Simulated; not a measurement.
Timings for C6H7ClO2: HF and r²SCAN

C6H7ClO2 (SMILES C=C(O)C(C=CCl)=CO) has 16 atoms, and is taken here as neutral and with spin multiplicity 1. A run at the r²SCAN-D4/def2-SVP level (165 basis functions) needed 8.7 s, on 2 threads of an Intel Xeon at 2.5 GHz (Skylake/Cascade Lake).

Neighbour distances include: C–Cl 1.72 Å, C–O 1.35 to 1.37 Å, C–C 1.33 to 1.48 Å, O–H 0.96 to 0.97 Å. Single points, computed with an electronic-structure code. Each one ran with 2 threads of an Intel Xeon at 2.5 GHz (Skylake/Cascade Lake).

Method     Basis                     Energy (hartree)  HOMO–LUMO gap (eV)  Wall time  Notes
r²SCAN-D4  def2-SVP (165 functions)  −842.76453        3.38                8.7 s      no search from other starts
HF         STO-3G (56 functions)     −830.63206        –                   1.4 s

No cost ratio is given, since the runs differ in settings.

The r²SCAN-D4/def2-SVP run was launched with:
    dft run input.yaml --threads 2 --pin off --max-ram 5220MiB --events-out events.jsonl --progress --plain --runs-dir runs

Each time is the wall time of a single run on a host shared with other jobs, which makes it rough. The times of the program are those of a development build of December 2026. Unless noted, its times include a search for a lower state from other starts. Results belong to these settings; their convergence is not shown here.
